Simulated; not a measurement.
# How long does r²SCAN take for YbZn2?

The system is a crystal of composition YbZn2. A run at the r²SCAN level (3 atoms, 12×12×10 k mesh) finished in 21 s, on 1 thread of an Intel Xeon 6975P-C (Granite Rapids). Every run below took under a minute.

Cell: 3 atoms, space group P6/mmm, edges of 4.487, 4.487 and 3.565 Å, angles of 90°, 90° and 120°, 20.72 Å³ per atom. Single points with forces and stress, run with an electronic-structure code. Settings: a 12×12×10 k mesh; no spin polarisation. Hardware for each run: 1 thread of an Intel Xeon 6975P-C (Granite Rapids).
- PBE (plane waves to 420 eV with PAW; also bands on a path, DOS, Bader charges, populations and fields on a grid): 26 s; no gap, pressure 0.0 GPa
- r²SCAN (plane waves to 500 eV with PAW): 21 s; no gap, pressure −2.1 GPa

No cost ratio is given, since the runs differ in settings.

The r²SCAN run was launched with `dft run input.yaml --threads 1 --pin off --max-ram 2560MiB --backend cpu --events-out ev --progress --plain --runs-dir out`.

Times are wall-clock times, each measured once on a host shared with other jobs, which makes it rough. The times of the program are those of a development build of December 2026. The results hold for the settings shown, and need not be converged.
